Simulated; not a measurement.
# Timings for Li2NH: PBE and r²SCAN

The system is a periodic cell of composition Li2NH. A run at the r²SCAN level (16 atoms, 6×6×5 k mesh) took 47 s, on 1 thread of an Arm Neoverse V1. Every run below took under a minute.

Cell: 16 atoms, edges of 4.910, 4.910 and 5.350 Å, angles of 90°, 8.06 Å³ per atom. Single points with forces and stress, run with an electronic-structure code. Settings: no spin polarisation.
- PBE-D3(BJ) (plane waves to 420 eV with PAW; 4×4×4 mesh): 1.7 s on 4 threads of an Arm Neoverse V2; gap 2.63 eV, pressure −5.3 GPa, largest force 0.157 eV/Å
- r²SCAN (plane waves to 500 eV with PAW; 6×6×5 mesh; also populations and field gradients): 47 s on 1 thread of an Arm Neoverse V1; gap 3.16 eV, pressure −3.1 GPa, largest force 0.472 eV/Å

No cost ratio is given, since the runs differ in hardware and settings.

The r²SCAN run was launched with `dft run input.yaml --threads 1 --pin off --max-ram 2560MiB --backend cpu --events-out ev --progress --plain --runs-dir out`.

Times are wall-clock times, each measured once on a shared host, where other jobs can slow it. The program was a development build of December 2026, and later builds may differ in speed. Gaps are read on the k mesh, which can miss the band edges. The results hold for the settings shown, and need not be converged.
